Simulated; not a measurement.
How long does CCSD(T) take for C2H8N2Si?

C2H8N2Si (SMILES N=C([SiH3])CN) has 13 atoms, and is taken here as neutral and with spin multiplicity 1. A run at the CCSD(T)/def2-TZVPP level (278 basis functions) needed 1.7 min, on 4 threads of an Intel Xeon Platinum 8488C (Sapphire Rapids). Every run below took under five minutes.

Neighbour distances include: Si–C 1.89 Å, C–N 1.27 to 1.45 Å, C–C 1.52 Å, Si–H 1.48 to 1.49 Å. Single points, run with an electronic-structure code. Each one ran with 4 threads of an Intel Xeon Platinum 8488C (Sapphire Rapids).

Method        Basis                       Energy (hartree)  Correlation energy (hartree)  HOMO–LUMO gap (eV)  Dipole (D)  Wall time  Notes
LDA           def2-TZVPP (278 functions)  −477.25597        –                             4.07                –           1.1 s
BLYP-D4       def2-TZVPP (278 functions)  −480.01395        –                             4.25                –           2.0 s
B97M-V        def2-TZVPP (278 functions)  −479.98120        –                             4.93                –           6.0 s
r²SCAN-D4     def2-TZVPP (278 functions)  −479.93634        –                             4.67                3.52        2.9 s      also forces
CAM-B3LYP-D4  def2-TZVPP (278 functions)  −479.99405        –                             9.35                –           2.4 s
HSE06-D4      def2-TZVPP (278 functions)  −479.71513        –                             5.93                –           2.4 s
PBE0-D4       def2-TZVPP (278 functions)  −479.73299        –                             6.72                –           2.3 s
PBE-QIDH      def2-TZVPP (278 functions)  −479.61149        –                             –                   –           4.1 s      9 frozen orbitals
MP2           def2-QZVPP (538 functions)  −479.23206        −0.93600                      –                   –           19 s       9 frozen orbitals
RPA@PBE       def2-TZVPP (278 functions)  −479.68374        −1.46435                      –                   –           3.5 s      9 frozen orbitals
CCSD(T)       def2-TZVPP (278 functions)  −479.24131        −0.96316                      –                   –           1.7 min    9 frozen orbitals

At the same numerical settings on the same kind of machine, PBE-QIDH/def2-TZVPP took about 3.9 times as long as LDA/def2-TZVPP, RPA@PBE/def2-TZVPP about 3.3 times and CCSD(T)/def2-TZVPP about 99 times. No ratio to LDA/def2-TZVPP is drawn for r²SCAN-D4/def2-TZVPP or MP2/def2-QZVPP, since the runs differ in settings.

The CCSD(T)/def2-TZVPP run was launched with:
    dft run in.yaml --threads 4 --pin off --events-out ev --progress --plain --max-ram 10444MiB

Each time is the wall time of a single run on a host shared with other jobs, which makes it rough. The times of the program are those of a development build of December 2026. Unless noted, its times include a search for a lower state from other starts. The results hold for the settings shown, and need not be converged.
